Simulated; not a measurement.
# The cost of calculations on CH5AlFSi

CH5AlFSi (SMILES C[SiH2][Al][F]) has 9 atoms, and is taken here as neutral and with spin multiplicity 2. A run at the CCSD(T)/def2-SVP level (89 basis functions) finished in 11 s, on 2 threads of an Arm Neoverse V2. Every run below took under a minute.

Neighbour distances include: Al–Si 2.51 Å, Al–F 1.69 Å, Si–C 1.89 Å, Si–H 1.50 Å. Single points, computed with an electronic-structure code. Settings: unrestricted. Hardware for each run: 2 threads of an Arm Neoverse V2.

| Method | Basis | Energy (hartree) | Correlation energy (hartree) | Wall time | Notes |
| --- | --- | --- | --- | --- | --- |
| MP2 | def2-TZVPP (216 functions) | −671.80952 | −0.60933 | 5.4 s | 12 frozen orbitals |
| CCSD(T) | def2-SVP (89 functions) | −671.36994 | −0.53235 | 11 s | 12 frozen orbitals |

No ratio is drawn from the two times, since the runs differ in settings.

Another geometry was used too. Neighbour distances include: Al–Si 2.47 Å, Al–F 1.67 Å, Si–C 1.92 Å, Si–H 1.48 to 1.49 Å. Single point, computed with an electronic-structure code. Settings: def2-SVP (89 functions); unrestricted; no search from other starts. r²SCAN-D4 took 2.9 s on 2 threads of an Arm Neoverse V2. Result: energy −672.50750 hartree.

The CCSD(T)/def2-SVP run was launched with `dft run input.yaml --threads 2 --pin off --max-ram 4350MiB --events-out events.jsonl --progress --plain --runs-dir runs`.

Times are wall-clock times, each measured once on a shared host, where other jobs can slow it. The times of the program are those of a development build of December 2026. Unless noted, its times include a search for a lower state from other starts. Results belong to these settings; their convergence is not shown here.
